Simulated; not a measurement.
# C4H16F2MnN4: results and run times by method

C4H16F2MnN4 has 27 atoms, and is taken here with a charge of +1 and with spin multiplicity 5, which need not be its ground state. A run at the PBE-QIDH/def2-TZVP level (451 basis functions) took 21 s, on one NVIDIA H100 GPU and 2 threads of an AMD EPYC 7R13 (Zen 3), building on an earlier run.

Neighbour distances include: Mn–F 1.98 Å, Mn–N 2.30 to 2.38 Å, C–N 1.46 Å, C–C 1.52 Å. Single points, computed with an electronic-structure code. Settings: def2-TZVP (451 functions); unrestricted; no search from other starts; density fitting. Hardware for each run: one NVIDIA H100 GPU and 2 threads of an AMD EPYC 7R13 (Zen 3).
- PBE-D4 (started from an earlier run): 18 s; energy −1731.05299 hartree
- revPBE-D4 (started from an earlier run): 25 s; energy −1731.71651 hartree
- r²SCAN-D4 (started from an earlier run): 20 s; energy −1731.62944 hartree
- PBE0-D4: 25 s; energy −1731.08872 hartree
- PBE-QIDH (15 frozen orbitals; started from an earlier run): 21 s; energy −1730.81426 hartree

No ratio to PBE-D4 is drawn for r²SCAN-D4, PBE0-D4 or PBE-QIDH, because of different settings or a start from an earlier run. A busy host probably lengthened these runs.

The PBE-QIDH run was launched with `dft run in.yaml --threads 2 --pin off --events-out ev --progress --plain --max-ram 32768MiB --backend cuda --devices 0, --max-vram 18GiB`.

Each time is the wall time of a single run on a host shared with other jobs, which makes it rough. Other jobs may have used the GPU too. The times of the program are those of a development build of December 2026. The results hold for the settings shown, and need not be converged.
